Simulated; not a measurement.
# C4H11OP at 3 levels of theory: results, times and hardware

C4H11OP (SMILES CC(C)[PH](C)=O) has 17 atoms, and is taken here as neutral and with spin multiplicity 1. A run at the CCSD(T)/def2-SVP level (143 basis functions) took 26 s, on 4 threads of an Arm Neoverse V1. Every run below took under a minute.

Neighbour distances include: P–O 1.51 Å, C–P 1.83 to 1.86 Å, C–C 1.53 Å, P–H 1.45 Å. Single points, run with an electronic-structure code. Each one ran with 4 threads of an Arm Neoverse V1.

| Method | Basis | Energy (hartree) | Correlation energy (hartree) | Wall time | Notes |
| --- | --- | --- | --- | --- | --- |
| MP2 | def2-TZVPP (351 functions) | −574.72531 | −1.11110 | 9.0 s | 10 frozen orbitals |
| CCSD(T) | def2-SVP (143 functions) | −574.20282 | −0.99461 | 26 s | 10 frozen orbitals |

No cost ratio is given, since the runs differ in settings.

Another geometry was used too. Neighbour distances include: P–O 1.46 Å, C–P 1.83 to 1.84 Å, C–C 1.52 Å, P–H 1.40 Å. Single point, run with an electronic-structure code. Settings: def2-SVP (143 functions); no search from other starts. r²SCAN-D4 took 1.9 s on 4 threads of an Arm Neoverse V1. Result: energy −575.19884 hartree.

The CCSD(T)/def2-SVP run was launched with `dft run input.yaml --threads 4 --pin off --max-ram 7830MiB --events-out events.jsonl --progress --plain --runs-dir runs`.

Each time is the wall time of a single run on a host shared with other jobs, which makes it rough. The program was a development build of December 2026, and later builds may differ in speed. Unless noted, its times include a search for a lower state from other starts. Results belong to these settings; their convergence is not shown here.
